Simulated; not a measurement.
# C5H12B2: results and run times by method

C5H12B2 (SMILES BC1CCC(B)C1) has 19 atoms, and is taken here as neutral and with spin multiplicity 1. A run at the CCSD(T)/def2-SVP level (158 basis functions) took 93 s, on 2 threads of an Arm Neoverse V1. Every run below took under five minutes.

Neighbour distances: C–C 1.54 to 1.57 Å, B–C 1.55 to 1.56 Å, C–H 1.11 to 1.13 Å, B–H 1.22 Å. Single points, computed with an electronic-structure code. Hardware for each run: 2 threads of an Arm Neoverse V1.

| Method | Basis | Energy (hartree) | Correlation energy (hartree) | Wall time | Notes |
| --- | --- | --- | --- | --- | --- |
| MP2 | def2-TZVPP (385 functions) | −246.78566 | −1.05670 | 23 s | 7 frozen orbitals |
| CCSD(T) | def2-SVP (158 functions) | −246.45521 | −0.98696 | 93 s | 7 frozen orbitals |

No ratio is drawn from the two times, since the runs differ in settings.

Another geometry was used too. Neighbour distances: C–C 1.53 to 1.54 Å, B–C 1.57 Å, C–H 1.09 to 1.10 Å, B–H 1.17 Å. Single point, run with an electronic-structure code. Settings: def2-SVP (158 functions); no search from other starts. r²SCAN-D4 took 5.1 s on 2 threads of an Arm Neoverse V1. Result: energy −247.04803 hartree, HOMO–LUMO gap 5.09 eV.

The CCSD(T)/def2-SVP run was launched with `dft run input.yaml --threads 2 --pin off --max-ram 5220MiB --events-out events.jsonl --progress --plain --runs-dir runs`.

Times are wall-clock times, each measured once on a shared host, where other jobs can slow it. The times of the program are those of a development build of December 2026. Unless noted, its times include a search for a lower state from other starts. Results belong to these settings; their convergence is not shown here.
